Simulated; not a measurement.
# Li2SnP2O7 at 2 levels of theory: results, times and hardware

The system is a periodic cell of composition Li2SnP2O7. A run at the r²SCAN level (24 atoms, 5×4×3 k mesh) took 82 s, on 1 thread of an Intel Xeon 6975P-C (Granite Rapids). Every run below took under five minutes.

Cell: 24 atoms, space group P-1, edges of 5.371, 7.020 and 8.946 Å, angles of 108.2°, 93.2° and 110.7°, 12.27 Å³ per atom. Single points with forces, stress, populations and field gradients, computed with an electronic-structure code. Settings: a 5×4×3 k mesh; no spin polarisation. Each run used 1 thread of an Intel Xeon 6975P-C (Granite Rapids).
- PBE (plane waves to 420 eV with PAW; also fields on a grid): 53 s; gap 3.83 eV, pressure 0.4 GPa, largest force 0.322 eV/Å
- r²SCAN (plane waves to 500 eV with PAW): 82 s; gap 4.18 eV, pressure −4.7 GPa, largest force 0.686 eV/Å

No cost ratio is given, since the runs differ in settings.

The r²SCAN run was launched with `dft run input.yaml --threads 1 --pin off --max-ram 2560MiB --backend cpu --events-out ev --progress --plain --runs-dir out`.

Each time is the wall time of a single run on a shared host, where other jobs can slow it. The program was a development build of December 2026, and later builds may differ in speed. Gaps are read on the k mesh, which can miss the band edges. The results hold for the settings shown, and need not be converged.
